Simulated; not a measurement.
# The cost of calculations on SiNHOCl2F

SiNHOCl2F (SMILES [NH]O[Si](F)(Cl)Cl) has 7 atoms, and is taken here as neutral and with spin multiplicity 2. A run at the CCSD(T)/def2-SVP level (101 basis functions) took 17 s, on 2 threads of an Intel Xeon 6975P-C (Granite Rapids).

Neighbour distances include: Si–Cl 2.02 Å, Si–F 1.60 Å, Si–O 1.67 Å, N–O 1.36 Å. Single points, run with an electronic-structure code. Settings: unrestricted. Hardware for each run: 2 threads of an Intel Xeon 6975P-C (Granite Rapids).
- PBE0 (def2-SVPD, 152 functions; also forces): 6.0 s; energy −1439.23183 hartree, dipole 1.16 D
- MP2 (def2-TZVPP, 233 functions; 18 frozen orbitals): 6.3 s; energy −1438.68353 hartree, correlation energy −1.13810 hartree
- CCSD(T) (def2-SVP, 101 functions; 18 frozen orbitals): 17 s; energy −1437.73613 hartree, correlation energy −0.91505 hartree

No ratio to PBE0/def2-SVPD is drawn for MP2/def2-TZVPP or CCSD(T)/def2-SVP, since the runs differ in settings.

Another geometry was used too. Neighbour distances include: Si–Cl 1.98 Å, Si–F 1.60 Å, Si–O 1.64 Å, N–O 1.35 Å. Single point, computed with an electronic-structure code. Settings: def2-SVP (101 functions); unrestricted; no search from other starts. r²SCAN-D4 took 2.2 s on 2 threads of an Intel Xeon 6975P-C (Granite Rapids). Result: energy −1439.66421 hartree.

The CCSD(T)/def2-SVP run was launched with `dft run input.yaml --threads 2 --pin off --max-ram 4350MiB --events-out events.jsonl --progress --plain --runs-dir runs`.

Each time is the wall time of a single run on a host shared with other jobs, which makes it rough. The times of the program are those of a development build of December 2026. Unless noted, its times include a search for a lower state from other starts. The results hold for the settings shown, and need not be converged.
